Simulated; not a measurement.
# The cost of calculations on Sn2Bi

Sn2Bi has 3 atoms, and is taken here with a charge of −1 and with spin multiplicity 1. A run at the PBE0-D4/def2-TZVPD level (168 basis functions) took 4.2 s, on 2 threads of an Arm Neoverse V2, building on an earlier run. Every run below took under ten seconds.

Neighbour distances: Sn–Bi 2.83 Å, Sn–Sn 3.00 Å. Single points, computed with an electronic-structure code. Settings: def2-TZVPD (168 functions); no search from other starts; core potential; started from an earlier run. Hardware for each run: 2 threads of an Arm Neoverse V2.

| Method | Energy (hartree) | HOMO–LUMO gap (eV) | Wall time |
| --- | --- | --- | --- |
| PBE-D4 | −643.42989 | 1.08 | 2.7 s |
| r²SCAN-D4 | −643.65185 | 1.28 | 6.0 s |
| PBE0-D4 | −643.41111 | 2.38 | 4.2 s |

No ratio to PBE-D4 is drawn for r²SCAN-D4 or PBE0-D4, because of a start from an earlier run. The highest filled level lies above zero in at least one run, where the extra charge is then held only by the finite basis.

The PBE0-D4 run was launched with `dft run in.yaml --threads 2 --pin off --events-out ev --progress --plain --max-ram 4352MiB`.

Each time is the wall time of a single run on a host shared with other jobs, which makes it rough. The times of the program are those of a development build of December 2026. The results hold for the settings shown, and need not be converged.
